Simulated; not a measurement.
# Timings for KFeS2: LDA, r²SCAN and more

The system is a crystal of composition KFeS2. A run at the r²SCAN level (8 atoms, 4×4×4 k mesh) took 29 s, on 2 threads of an Arm Neoverse V1. Every run below took under five minutes.

Cell: 8 atoms, space group C2/c, edges of 6.670, 6.670 and 5.394 Å, angles of 102.1°, 102.1° and 115.8°, 24.81 Å³ per atom. Single points with forces and stress, computed with an electronic-structure code. Settings: a 4×4×4 k mesh.
- LDA+U (plane waves to 420 eV with PAW; U = 4 eV on Fe; spin-polarised; also populations): 81 s on 4 threads of an Arm Neoverse V1; no gap, pressure −3.2 GPa, largest force 0.179 eV/Å, net moment 6.00 μB
- PBEsol (plane waves to 420 eV with PAW; no spin polarisation; also populations): 3.7 s on 4 threads of an Arm Neoverse V2; no gap, pressure −7.7 GPa, largest force 1.784 eV/Å
- r²SCAN (plane waves to 500 eV with PAW; no spin polarisation; also fields on a grid): 29 s on 2 threads of an Arm Neoverse V1; no gap, pressure −6.8 GPa, largest force 1.771 eV/Å

No ratio to LDA+U is drawn for r²SCAN, since the runs differ in hardware and settings.

The r²SCAN run was launched with `dft run input.yaml --threads 2 --pin off --max-ram 5120MiB --backend cpu --events-out ev --progress --plain --runs-dir out`.

Each time is the wall time of a single run on a host shared with other jobs, which makes it rough. The times of the program are those of a development build of December 2026. The results hold for the settings shown, and need not be converged.
